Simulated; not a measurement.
# The cost of calculations on CH7ClSi3

CH7ClSi3 (SMILES C[SiH]=[Si]([SiH3])Cl) has 12 atoms, and is taken here as neutral and with spin multiplicity 1. A run at the r²SCAN-D4/def2-SVP level (121 basis functions) needed 4.5 s, on 2 threads of an Intel Xeon at 2.5 GHz (Skylake/Cascade Lake). Every run below took under ten seconds.

Neighbour distances include: Si–Cl 2.14 Å, Si–Si 2.25 to 2.34 Å, Si–C 1.90 Å, Si–H 1.47 to 1.49 Å. Single points, computed with an electronic-structure code. Each one ran with 2 threads of an Intel Xeon at 2.5 GHz (Skylake/Cascade Lake).

| Method | Basis | Energy (hartree) | Wall time | Notes |
| --- | --- | --- | --- | --- |
| r²SCAN-D4 | def2-SVP (121 functions) | −1370.39721 | 4.5 s | no search from other starts |
| HF | STO-3G (48 functions) | −1352.85525 | 0.71 s |  |

No ratio is drawn from the two times, since the runs differ in settings.

The r²SCAN-D4/def2-SVP run was launched with `dft run input.yaml --threads 2 --pin off --max-ram 4350MiB --events-out events.jsonl --progress --plain --runs-dir runs`.

Times are wall-clock times, each measured once on a shared host, where other jobs can slow it. The program was a development build of December 2026, and later builds may differ in speed. Unless noted, its times include a search for a lower state from other starts. The results hold for the settings shown, and need not be converged.
